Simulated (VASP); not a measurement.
# The cost of calculations on In3Al7N10

The system is an interface cell of composition In3Al7N10. A run at the HSE06 level (20 atoms, 4×4×1 k mesh) needed 44 min in VASP, on one NVIDIA H100 GPU and 4 MPI ranks on an AMD EPYC 7R13 (Zen 3).

Cell: 20 atoms, edges of 3.114, 3.114 and 26.886 Å, angles of 90°, 90° and 120°. Single points with forces and stress, run with VASP 6.6.1. Settings: plane waves to 520 eV with PAW (Al, In_d, N); no spin polarisation.

| Method | k mesh | Gap (eV) | Largest force (eV/Å) | Wall time | Hardware | Notes |
| --- | --- | --- | --- | --- | --- | --- |
| PBEsol | 6×6×1 | none | 0.017 | 4.2 min | 1 MPI rank, AMD EPYC (Zen 3) |  |
| HSE06 | 4×4×1 | 0.16 | 0.375 | 44 min | 1 × NVIDIA H100 + 4 MPI ranks, AMD EPYC 7R13 (Zen 3) | PRECFOCK = Fast; also fields on a grid |

No cost ratio is given, since the runs differ in hardware and settings. The time of HSE06 includes a first step with PBE, which took 45 s.

Each step of the HSE06 run was launched with `mpirun -np 4 vasp_std > vasp.out`.

Times are wall-clock times, each measured once on a host shared with other jobs, which makes it rough. Other jobs may have used the GPU too. Gaps lie between the cell's highest filled and lowest empty level on the k mesh. The results hold for the settings shown, and need not be converged.
